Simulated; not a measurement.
# How long does CCSD(T) take for CH2SiSn?

CH2SiSn (SMILES [CH2][Si]#[Sn+]) has 5 atoms, and is taken here with a charge of +1 and with spin multiplicity 2. A run at the CCSD(T)/def2-SVP level (68 basis functions) finished in 9.9 s, on 1 thread of an Intel Xeon 6975P-C (Granite Rapids). Every run below took under a minute.

Neighbour distances: Sn–Si 2.59 Å, Si–C 1.76 Å, C–H 1.10 Å. Single points, run with an electronic-structure code. Settings: unrestricted; core potential. Each run used 1 thread of an Intel Xeon 6975P-C (Granite Rapids).
- PBE0 (def2-TZVPD, 154 functions; also forces): 9.3 s; energy −542.62161 hartree
- MP2 (def2-TZVPP, 151 functions; 10 frozen orbitals): 30 s; energy −541.54394 hartree, correlation energy −0.51179 hartree
- CCSD(T) (def2-SVP, 68 functions; 10 frozen orbitals): 9.9 s; energy −541.20605 hartree, correlation energy −0.32703 hartree

No ratio to PBE0/def2-TZVPD is drawn for MP2/def2-TZVPP or CCSD(T)/def2-SVP, since the runs differ in settings. ⟨S²⟩ of the unrestricted determinant reaches 1.33, against 0.75 for a pure spin state. The T1 diagnostic reaches 0.058, so coupled cluster is less dependable here than usual.

Another geometry was used too. Neighbour distances: Sn–Si 2.54 Å, Si–C 1.77 Å, C–H 1.08 Å. Single point, run with an electronic-structure code. Settings: def2-SVP (68 functions); unrestricted; no search from other starts; core potential. r²SCAN-D4 took 1.7 s on 1 thread of an Intel Xeon 6975P-C (Granite Rapids). Result: energy −542.65965 hartree.

⟨S²⟩ of the unrestricted determinant reaches 1.07, against 0.75 for a pure spin state.

The CCSD(T)/def2-SVP run was launched with `dft run input.yaml --threads 1 --pin off --max-ram 2610MiB --events-out events.jsonl --progress --plain --runs-dir runs`.

Each time is the wall time of a single run on a host shared with other jobs, which makes it rough. The program was a development build of December 2026, and later builds may differ in speed. Unless noted, its times include a search for a lower state from other starts. Results belong to these settings; their convergence is not shown here.
